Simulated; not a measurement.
# Timings for CHB2N: PBE, B3LYP and more

CHB2N has 5 atoms, and is taken here as neutral and with spin multiplicity 1. A run at the B3LYP-D4/def2-TZVPP level (138 basis functions) finished in 4.4 s, on 2 threads of an Arm Neoverse V1.

Neighbour distances: C–N 1.26 Å, B–N 1.27 Å, B–C 1.45 Å, B–H 1.17 Å. Single points, computed with an electronic-structure code. Settings: def2-TZVPP (138 functions). Hardware for each run: 2 threads of an Arm Neoverse V1.
- PBE-D4: 4.7 s; energy −142.80731 hartree
- r²SCAN-D4: 7.0 s; energy −142.90259 hartree
- B3LYP-D4: 4.4 s; energy −143.00821 hartree
- PBE0-D4: 2.8 s; energy −142.80167 hartree, HOMO–LUMO gap 1.72 eV
- ωB97M-V: 11 s; energy −142.93350 hartree

At the same numerical settings on the same kind of machine, r²SCAN-D4 took about 1.5 times as long as PBE-D4, and ωB97M-V about 2.2 times.

The B3LYP-D4 run was launched with `dft run in.yaml --threads 2 --pin off --events-out ev --progress --plain --max-ram 4352MiB`.

Each time is the wall time of a single run on a shared host, where other jobs can slow it. The times of the program are those of a development build of December 2026. Unless noted, its times include a search for a lower state from other starts. The results hold for the settings shown, and need not be converged.
